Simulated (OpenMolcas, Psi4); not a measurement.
Timings for Si2H5OF: PBE, CCSD(T) and more

Si2H5OF (SMILES O[SiH](F)[SiH3]) has 9 atoms, and is taken here as neutral and with spin multiplicity 3, which need not be its ground state. A run at the CCSD(T)/6-31G* level (74 basis functions) took 2.8 min in Psi4, on 1 thread of an Intel Xeon Platinum 8175M (Skylake). Every run below took under ten minutes.

Neighbour distances include: Si–Si 2.34 Å, Si–F 1.60 Å, Si–O 1.64 Å, Si–H 1.49 Å. Single points, run with Psi4 1.11. Settings: 6-31G* (74 functions); unrestricted.

Method   Energy (hartree)  Correlation energy (hartree)  Dipole (D)  Wall time  Hardware                                       Notes
PBE      −756.38914        –                             1.31        28 s       1 thread, AMD EPYC 9R45 (Zen 5)                also forces
r²SCAN   −756.73543        –                             1.33        81 s       1 thread, AMD EPYC 9R45 (Zen 5)                also forces
HF       −754.87693        –                             1.44        7.2 s      1 thread, Intel Xeon Platinum 8175M (Skylake)
HSE06    −756.48812        –                             1.42        57 s       1 thread, AMD EPYC 9R45 (Zen 5)                also forces
PBE0     −756.44066        –                             1.40        32 s       1 thread, AMD EPYC 9R45 (Zen 5)                also forces
ωB97M-V  −756.75161        –                             1.33        6.4 min    1 thread, Intel Xeon 6975P-C (Granite Rapids)
B2PLYP   −756.43771        –                             –           25 s       1 thread, Intel Xeon 6975P-C (Granite Rapids)  12 frozen orbitals; density fitting for correlation
MP2      −755.38157        −0.50464                      –           11 s       1 thread, Intel Xeon Platinum 8175M (Skylake)  12 frozen orbitals
MP3      −755.40196        −0.52502                      –           5.4 s      1 thread, Intel Xeon 6975P-C (Granite Rapids)  12 frozen orbitals
CCSD     −755.41965        −0.54271                      –           1.9 min    1 thread, Intel Xeon Platinum 8175M (Skylake)  12 frozen orbitals
CCSD(T)  −755.43192        −0.55498                      –           2.8 min    1 thread, Intel Xeon Platinum 8175M (Skylake)  12 frozen orbitals

With matching settings and hardware, r²SCAN took about 2.9 times as long as PBE. No ratio to PBE is drawn for the other higher levels, since the runs differ in hardware or settings. MP2 gives 91 % of the correlation energy of CCSD(T).

The geometry is the same as above. Single points, computed with OpenMolcas 26.06. Settings: 6-31G* (74 functions). Each run used 1 thread of an Intel Xeon Platinum 8259CL (Cascade Lake).

Method   Energy (hartree)  Dipole (D)  Notes
PBE      −756.38914        1.31        unrestricted
r²SCAN   −756.73545        1.33        unrestricted
HF       −754.88039        1.82        unrestricted
B3LYP    −756.90499        1.51        unrestricted
CCSD(T)  −755.43375        –           12 frozen orbitals; restricted open-shell

The CCSD(T) (Psi4) run was launched with:
    psi4 --qcschema fh5osi2.json -n 1 --memory 2200MB

Times are wall-clock times, each measured once on a shared host, where other jobs can slow it. Results belong to these settings; their convergence is not shown here.
